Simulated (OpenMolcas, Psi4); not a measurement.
Timings for CuHS: ωB97M-V and more

CuHS has 3 atoms, and is taken here with a charge of +1 and with spin multiplicity 2.

Neighbour distances: Cu–S 2.12 Å, S–H 1.35 Å. Single points, run with Psi4 1.11. Settings: cc-pVTZ (116 functions); unrestricted. Hardware for each run: 1 thread of an Intel Xeon 6975P-C (Granite Rapids).

Method   Energy (hartree)  Wall time  Notes
ωB97M-V  −2038.96366       3.8 min
B2PLYP   −2038.79721       1.9 min    10 frozen orbitals; density fitting for correlation

No cost ratio is given, since the runs differ in settings.

The geometry is the same as above. Single point, computed with OpenMolcas 26.06. Settings: pc-1 (54 functions); restricted open-shell; CCSD (10 frozen orbitals). Result: energy −2037.12327 hartree.

The CCSD/pc-1 run was launched with:
    pymolcas calc.inp > calc.log

Each time is the wall time of a single run on a host shared with other jobs, which makes it rough. The results hold for the settings shown, and need not be converged.
